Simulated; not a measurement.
Timings for CH4KN: PBE0 and CCSD(T)

CH4KN has 7 atoms, and is taken here as neutral and with spin multiplicity 1. A run at the CCSD(T)/def2-TZVPP level (151 basis functions) needed 42 s, on 1 thread of an Arm Neoverse V1. Every run below took under a minute.

Neighbour distances: K–N 2.36 Å, C–N 1.45 Å, N–H 1.03 Å, C–H 1.10 to 1.11 Å. Single points, computed with an electronic-structure code. Each run used 1 thread of an Arm Neoverse V1.

Method   Basis                       Energy (hartree)  Correlation energy (hartree)  HOMO–LUMO gap (eV)  Dipole (D)  Wall time  Notes
PBE0     def2-TZVPD (146 functions)  −694.91029        –                             2.27                8.11        6.0 s      also forces
CCSD(T)  def2-TZVPP (151 functions)  −694.41672        −0.62171                      –                   –           42 s       7 frozen orbitals

No ratio is drawn from the two times, since the runs differ in settings.

The CCSD(T)/def2-TZVPP run was launched with:
    dft run input.yaml --threads 1 --pin off --max-ram 2610MiB --events-out events.jsonl --progress --plain --runs-dir runs

Each time is the wall time of a single run on a shared host, where other jobs can slow it. The times of the program are those of a development build of December 2026. Unless noted, its times include a search for a lower state from other starts. Results belong to these settings; their convergence is not shown here.
